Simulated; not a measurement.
# What PBE and PBE-QIDH cost for C6H7B

C6H7B has 14 atoms, and is taken here with a charge of −1 and with spin multiplicity 2. A run at the PBE-QIDH/def2-TZVPD level (322 basis functions) finished in 2.2 min, on 4 threads of an Arm Neoverse V1, building on an earlier run. Every run below took under five minutes.

Neighbour distances: C–C 1.41 to 1.49 Å, B–C 1.92 to 1.94 Å, C–H 1.09 to 1.10 Å. Single points, computed with an electronic-structure code. Settings: def2-TZVPD (322 functions); unrestricted; no search from other starts. Each one ran with 4 threads of an Arm Neoverse V1.

| Method | Energy (hartree) | Wall time | Notes |
| --- | --- | --- | --- |
| PBE-D4 | −257.30320 | 52 s | started from an earlier run |
| PBE0-D4 | −257.33051 | 1.8 min |  |
| PBE-QIDH | −257.26929 | 2.2 min | 7 frozen orbitals; started from an earlier run |

No ratio to PBE-D4 is drawn for PBE0-D4 or PBE-QIDH, because of different settings or a start from an earlier run. The highest filled level lies above zero in at least one run, where the extra charge is then held only by the finite basis.

The PBE-QIDH run was launched with `dft run in.yaml --threads 4 --pin off --events-out ev --progress --plain --max-ram 4787MiB`.

Each time is the wall time of a single run on a shared host, where other jobs can slow it. The program was a development build of December 2026, and later builds may differ in speed. Results belong to these settings; their convergence is not shown here.
